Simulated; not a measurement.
# The cost of calculations on C3H8ClGaO

C3H8ClGaO (SMILES CO[CH2][Ga]([CH3])[Cl]) has 14 atoms, and is taken here as neutral and with spin multiplicity 3, which need not be its ground state. A run at the PBE0/def2-SVPD level (212 basis functions) finished in 27 s, on 2 threads of an Arm Neoverse V1. Every run below took under a minute.

Neighbour distances: Ga–Cl 2.19 Å, Ga–C 1.97 to 2.01 Å, C–O 1.40 Å, C–H 1.10 to 1.11 Å. Single point, run with an electronic-structure code. Settings: def2-SVPD (212 functions); unrestricted. PBE0 took 27 s on 2 threads of an Arm Neoverse V1. Result: energy −2578.14851 hartree.

Another geometry was used too. Neighbour distances: Ga–Cl 2.10 Å, Ga–C 2.06 to 2.11 Å, C–O 1.39 to 1.41 Å, C–H 1.09 to 1.11 Å. Single point, computed with an electronic-structure code. Settings: def2-SVP (146 functions); unrestricted; no search from other starts. r²SCAN-D4 took 9.3 s on 2 threads of an Arm Neoverse V1. Result: energy −2578.62016 hartree.

The PBE0/def2-SVPD run was launched with `dft run input.yaml --threads 2 --pin off --max-ram 5220MiB --events-out events.jsonl --progress --plain --runs-dir runs`.

Each time is the wall time of a single run on a host shared with other jobs, which makes it rough. The program was a development build of December 2026, and later builds may differ in speed. Unless noted, its times include a search for a lower state from other starts. The results hold for the settings shown, and need not be converged.
